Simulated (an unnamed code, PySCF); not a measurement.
The cost of calculations on C7H14

C7H14 (SMILES CCC1CCCC1) has 21 atoms, and is taken here as neutral and with spin multiplicity 1. A run at the CCSD(T)/def2-TZVPP level (413 basis functions) took 28 s in the unnamed code, on one NVIDIA H100 GPU and 2 threads of an AMD EPYC 7R13 (Zen 3).

Neighbour distances: C–C 1.52 to 1.54 Å, C–H 1.09 to 1.10 Å. Single points, run with the unnamed code.

Method      Basis                       Energy (hartree)  Correlation energy (hartree)  HOMO–LUMO gap (eV)  Dipole (D)  Wall time  Hardware                                            Notes
LDA         def2-TZVPP (413 functions)  −272.66821        –                             7.42                –           4.6 s      1 × NVIDIA H100 + 2 threads, AMD EPYC 7R13 (Zen 3)
revPBE-D4   def2-TZVPP (413 functions)  −275.24660        –                             7.64                –           3.7 s      1 × NVIDIA H100 + 2 threads, AMD EPYC 7R13 (Zen 3)
B97M-V      def2-TZVPP (413 functions)  −275.29467        –                             8.14                –           5.5 s      1 × NVIDIA H100 + 2 threads, AMD EPYC 7R13 (Zen 3)
r²SCAN-D4   def2-TZVPP (413 functions)  −275.11062        –                             8.57                0.07        6.0 s      1 × NVIDIA H100 + 2 threads, AMD EPYC 7R13 (Zen 3)  also forces
HF          def2-SVP (168 functions)    −273.03861        –                             –                   0.05        3.3 s      2 threads, AMD EPYC 7R13 (Zen 3)                    also forces
HSE06-D4    def2-TZVPP (413 functions)  −274.93784        –                             8.97                –           6.0 s      1 × NVIDIA H100 + 2 threads, AMD EPYC 7R13 (Zen 3)
PBE0-D4     def2-TZVPP (413 functions)  −274.95676        –                             9.74                –           3.9 s      1 × NVIDIA H100 + 2 threads, AMD EPYC 7R13 (Zen 3)
r²SCAN0-D4  def2-TZVPP (413 functions)  −275.09487        –                             10.39               –           5.0 s      1 × NVIDIA H100 + 2 threads, AMD EPYC 7R13 (Zen 3)
PBE-QIDH    def2-TZVPP (413 functions)  −274.91007        –                             –                   –           4.6 s      1 × NVIDIA H100 + 2 threads, AMD EPYC 7R13 (Zen 3)  7 frozen orbitals
MP2         def2-QZVPP (819 functions)  −274.63585        −1.29177                      –                   –           9.0 s      1 × NVIDIA H100 + 2 threads, AMD EPYC 7R13 (Zen 3)  7 frozen orbitals
RPA@PBE     def2-TZVPP (413 functions)  −275.30634        −2.03798                      –                   –           10 s       1 × NVIDIA H100 + 2 threads, AMD EPYC 7R13 (Zen 3)  7 frozen orbitals
CCSD(T)     def2-TZVPP (413 functions)  −274.67166        −1.34015                      –                   –           28 s       1 × NVIDIA H100 + 2 threads, AMD EPYC 7R13 (Zen 3)  7 frozen orbitals

No ratio to LDA/def2-TZVPP is drawn for the higher levels, because of different settings or a GPU on a shared host.

Neighbour distances: C–C 1.52 to 1.54 Å, C–H 1.09 to 1.10 Å. Single points, computed with PySCF 2.14.0. Settings: def2-SVP (168 functions). Each one ran with 1 thread of an Intel Xeon at 2.7 GHz.

Method  Energy (hartree)  HOMO–LUMO gap (eV)  Dipole (D)  Notes
PBE     −274.58535        8.04                0.06
r²SCAN  −274.80298        8.98                0.06
PBE0    −274.65051        10.31               0.05
B2PLYP  −274.64501        –                   –           7 frozen orbitals

The CCSD(T)/def2-TZVPP run was launched with:
    dft run in.yaml --threads 2 --pin off --events-out ev --progress --plain --max-ram 32768MiB --backend cuda --devices 0, --max-vram 18GiB

Times are wall-clock times, each measured once on a host shared with other jobs, which makes it rough. Other jobs may have used the GPU too. The unnamed code was a development build of December 2026, and later builds may differ in speed. Unless noted, its times include a search for a lower state from other starts. Results belong to these settings; their convergence is not shown here.
